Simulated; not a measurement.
What HF and r²SCAN cost for C5H6F

C5H6F has 12 atoms, and is taken here with a charge of +1 and with spin multiplicity 1. A run at the r²SCAN-D4/def2-SVP level (114 basis functions) needed 2.7 s, on 2 threads of an Intel Xeon at 2.7 GHz. Every run below took under ten seconds.

Neighbour distances: C–F 1.34 Å, C–C 1.37 to 1.87 Å, C–H 1.07 to 1.10 Å. Single points, computed with an electronic-structure code. Each one ran with 2 threads of an Intel Xeon at 2.7 GHz.

Method     Basis                     Energy (hartree)  Wall time  Notes
r²SCAN-D4  def2-SVP (114 functions)  −293.23896        2.7 s      no search from other starts
HF         STO-3G (36 functions)     −288.25063        0.37 s

No cost ratio is given, since the runs differ in settings.

The r²SCAN-D4/def2-SVP run was launched with:
    dft run input.yaml --threads 2 --pin off --max-ram 4350MiB --events-out events.jsonl --progress --plain --runs-dir runs

Each time is the wall time of a single run on a host shared with other jobs, which makes it rough. The program was a development build of December 2026, and later builds may differ in speed. Unless noted, its times include a search for a lower state from other starts. Results belong to these settings; their convergence is not shown here.
